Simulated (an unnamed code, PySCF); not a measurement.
# C4H8P2: results and run times by method

C4H8P2 (SMILES C=CC1CP1P) has 14 atoms, and is taken here as neutral and with spin multiplicity 1. A run at the CCSD(T)/def2-SVP level (132 basis functions) finished in 3.9 s in the unnamed code, on 4 threads of an AMD EPYC 9R45 (Zen 5).

Neighbour distances include: P–P 2.26 Å, C–P 1.88 to 1.92 Å, C–C 1.34 to 1.50 Å, P–H 1.43 Å. Single points, run with the unnamed code. Each run used 4 threads of an AMD EPYC 9R45 (Zen 5).
- MP2 (def2-TZVPP, 320 functions; 14 frozen orbitals): 3.3 s; energy −838.59945 hartree, correlation energy −0.97059 hartree
- CCSD(T) (def2-SVP, 132 functions; 14 frozen orbitals): 3.9 s; energy −838.10967 hartree, correlation energy −0.88806 hartree

No ratio is drawn from the two times, since the runs differ in settings.

Another geometry was used too. Neighbour distances include: P–P 2.14 Å, C–P 1.76 to 1.93 Å, C–C 1.31 to 1.48 Å, P–H 1.56 to 1.67 Å. TDDFT calculation with polarisability, computed with PySCF 2.14.0 (with in-house routines). Settings: def2-SVPD (192 functions); density fitting; PBE0 (5 singlets and 2 triplets). Result: lowest singlet excitation 4.92 eV, HOMO–LUMO gap 6.23 eV.

Another geometry was used too. Neighbour distances include: P–P 2.17 Å, C–P 1.85 to 1.88 Å, C–C 1.32 to 1.50 Å, P–H 1.39 to 1.40 Å. Single point, computed with the unnamed code. Settings: def2-SVP (132 functions); no search from other starts. r²SCAN-D4 took 0.58 s on 4 threads of an AMD EPYC 9R45 (Zen 5). Result: energy −839.42061 hartree.

The CCSD(T)/def2-SVP run was launched with `dft run input.yaml --threads 4 --pin off --max-ram 7830MiB --events-out events.jsonl --progress --plain --runs-dir runs`.

Times are wall-clock times, each measured once on a host shared with other jobs, which makes it rough. The unnamed code was a development build of December 2026, and later builds may differ in speed. Unless noted, its times include a search for a lower state from other starts. The results hold for the settings shown, and need not be converged.
